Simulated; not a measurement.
# BGeHCl: results and run times by method

BGeHCl has 4 atoms, and is taken here as neutral and with spin multiplicity 2. A run at the CCSDT(Q)/cc-pVDZ level (64 basis functions) took 12 min, on 1 thread of an Intel Xeon at 2.5 GHz.

Neighbour distances: Ge–Cl 2.15 Å, B–Ge 1.91 Å, Ge–H 1.53 Å. Single points, run with an electronic-structure code. Settings: cc-pVDZ (64 functions). Hardware for each run: 1 thread of an Intel Xeon at 2.5 GHz.

| Method | Energy (hartree) | Correlation energy (hartree) | Dipole (D) | Wall time | Notes |
| --- | --- | --- | --- | --- | --- |
| PBE | −2561.93945 | – | – | 26 s | unrestricted |
| B97M-V | −2561.98927 | – | – | 90 s | unrestricted |
| r²SCAN | −2562.43116 | – | 1.78 | 78 s | unrestricted; also forces |
| HF | −2559.99029 | – | – | 33 s | unrestricted |
| B3LYP | −2562.54694 | – | – | 30 s | unrestricted |
| PBE0 | −2562.03613 | – | 1.89 | 30 s | unrestricted; also forces |
| r²SCANh | −2562.42172 | – | – | 46 s | unrestricted |
| B2PLYP | −2561.88438 | – | – | 46 s | 20 frozen orbitals; unrestricted |
| RPA@PBE | −2560.42823 | −0.48126 | – | 32 s | 20 frozen orbitals; unrestricted |
| SC-NEVPT2(9,9) | −2560.25129 | – | – | 74 s | frozen core; restricted open-shell |
| CCSD(T) | −2560.31439 | −0.32410 | – | 14 s | 15 frozen orbitals; unrestricted; no search from other starts |
| CCSDT(Q) | −2560.29677 | −0.30647 | – | 12 min | 20 frozen orbitals; unrestricted |

No ratio to PBE is drawn for the higher levels, because of different settings or searches for a lower state. ⟨S²⟩ of the unrestricted determinant reaches 1.48, against 0.75 for a pure spin state. The T1 diagnostic reaches 0.095, so coupled cluster is less dependable here than usual. A busy host probably lengthened the run of HF.

The CCSDT(Q) run was launched with `dft run in.yaml --threads 1 --pin off --events-out ev --progress --plain --max-ram 2393MiB`.

Each time is the wall time of a single run on a host shared with other jobs, which makes it rough. The times of the program are those of a development build of December 2026. Unless noted, its times include a search for a lower state from other starts. Results belong to these settings; their convergence is not shown here.
